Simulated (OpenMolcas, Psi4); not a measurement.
# What PBE and CCSD(T) cost for SF3

SF3 has 4 atoms, and is taken here with a charge of +2 and with spin multiplicity 2. A run at the CCSD(T)/6-311+G** level (96 basis functions) took 2.1 min in Psi4, on 1 thread of an Intel Xeon 6975P-C (Granite Rapids).

Neighbour distances: S–F 1.50 Å. Single points, computed with Psi4 1.11. Settings: 6-311+G** (96 functions); unrestricted.

| Method | Energy (hartree) | Correlation energy (hartree) | Wall time | Hardware | Notes |
| --- | --- | --- | --- | --- | --- |
| BLYP | −696.57650 | – | 16 s | 1 thread, Intel Xeon Platinum 8488C (Sapphire Rapids) | also forces |
| PBE | −696.14435 | – | 13 s | 1 thread, Intel Xeon Platinum 8488C (Sapphire Rapids) |  |
| M06-L | −696.52405 | – | 32 s | 1 thread, Intel Xeon Platinum 8488C (Sapphire Rapids) | also forces |
| r²SCAN | −696.42521 | – | 35 s | 1 thread, Intel Xeon Platinum 8488C (Sapphire Rapids) | also forces |
| HF | −694.67482 | – | 17 s | 1 thread, Intel Xeon at 2.5 GHz (Skylake/Cascade Lake) | also forces |
| B3LYP | −696.56884 | – | 17 s | 1 thread, Intel Xeon Platinum 8488C (Sapphire Rapids) | also forces |
| HSE06 | −696.18078 | – | 79 s | 1 thread, Intel Xeon at 2.5 GHz (Skylake/Cascade Lake) | also forces |
| PBE0 | −696.13603 | – | 17 s | 1 thread, Intel Xeon Platinum 8488C (Sapphire Rapids) | also forces |
| B2PLYP | −696.22630 | – | 13 s | 1 thread, Intel Xeon Platinum 8488C (Sapphire Rapids) | 8 frozen orbitals; density fitting for correlation |
| MP2 | −695.42977 | −0.75494 | 17 s | 1 thread, Intel Xeon at 2.5 GHz (Skylake/Cascade Lake) | 8 frozen orbitals |
| MP3 | −695.41065 | −0.73583 | 38 s | 1 thread, Intel Xeon at 2.5 GHz (Skylake/Cascade Lake) | 8 frozen orbitals |
| CCSD(T) | −695.46165 | −0.78682 | 2.1 min | 1 thread, Intel Xeon 6975P-C (Granite Rapids) | 8 frozen orbitals |

At the same numerical settings on the same kind of machine, r²SCAN took about 2.2 times as long as BLYP, and B3LYP about 1.1 times. No ratio to BLYP is drawn for some of the others, since the runs differ in hardware or settings. MP2 gives 96 % of the correlation energy of CCSD(T).

The geometry is the same as above. Single points, computed with OpenMolcas 26.06. Settings: 6-311+G** (96 functions); unrestricted. Each run used 1 thread of an AMD EPYC (Zen 3).

| Method | Energy (hartree) |
| --- | --- |
| PBE | −696.14435 |
| r²SCAN | −696.42516 |
| HF | −694.67482 |
| B3LYP | −696.56884 |

The CCSD(T) run was launched with `python job.py`.

Each time is the wall time of a single run on a host shared with other jobs, which makes it rough. Results belong to these settings; their convergence is not shown here.
